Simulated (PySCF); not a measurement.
# What BHandHLYP and B97-2 cost for C3HF2NS

C3HF2NS (SMILES N#CC(=S)C(F)F) has 8 atoms, and is taken here as neutral and with spin multiplicity 1. An NMR calculation at the B97-2/cc-pVDZ level (107 basis functions) needed 6.9 s in PySCF, on 1 thread of an Arm Neoverse V1. Every run below took under ten seconds.

Neighbour distances include: C–S 1.62 Å, C–F 1.34 to 1.35 Å, C–N 1.15 Å, C–C 1.42 to 1.52 Å. NMR calculation, computed with PySCF 2.14.0 (with in-house routines). Settings: cc-pVDZ (107 functions); density fitting. B97-2 took 6.9 s on 1 thread of an Arm Neoverse V1. Result: mean C shielding 50.8 ppm, mean H shielding 25.62 ppm, HOMO–LUMO gap 3.40 eV.

The geometry is the same as above. Single point, computed with PySCF 2.14.0 (with in-house routines). Settings: cc-pVDZ (107 functions); density fitting. BHandHLYP took 3.7 s on 1 thread of an Arm Neoverse V1. Result: energy −767.33285 hartree, HOMO–LUMO gap 5.90 eV, dipole 2.18 D.

Times are wall-clock times, each measured once on a shared host, where other jobs can slow it. Results belong to these settings; their convergence is not shown here.
